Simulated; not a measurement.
# The cost of calculations on CdGeO3

The system is a crystal of composition CdGeO3. A relaxation of cell and atoms at the r²SCAN+rVV10 level (10 atoms, 6×6×6 k mesh) needed 85 s, on 4 threads of an Intel Xeon at 2.5 GHz (Skylake/Cascade Lake).

Starting cell: 10 atoms, space group I4/mcm, edges of 5.282 Å, angles of 120.7°, 120.7° and 88.8°, 10.31 Å³ per atom. Relaxation of cell and atoms, run with an electronic-structure code. Settings: plane waves to 500 eV with PAW; a 6×6×6 k mesh; no spin polarisation. r²SCAN+rVV10 took 85 s on 4 threads of an Intel Xeon at 2.5 GHz (Skylake/Cascade Lake). Result: relaxed volume 10.17 Å³/atom, gap 1.94 eV.

Starting cell: 10 atoms, space group I4/mcm, edges of 5.523 Å, angles of 120.2°, 120.2° and 89.7°, 11.88 Å³ per atom. Relaxation of cell and atoms, computed with an electronic-structure code. Settings: plane waves to 420 eV with PAW; a 6×6×6 k mesh; no spin polarisation. PBEsol took 80 s on 4 threads of an Intel Xeon at 2.5 GHz (Skylake/Cascade Lake). Result: relaxed volume 10.31 Å³/atom, gap 1.11 eV.

The r²SCAN+rVV10 run was launched with `dft run input.yaml --threads 4 --pin off --max-ram 4608MiB --backend cpu --events-out ev --progress --plain --runs-dir out`.

Each time is the wall time of a single run on a host shared with other jobs, which makes it rough. The program was a development build of December 2026, and later builds may differ in speed. Gaps are read on the k mesh, which can miss the band edges. Results belong to these settings; their convergence is not shown here.
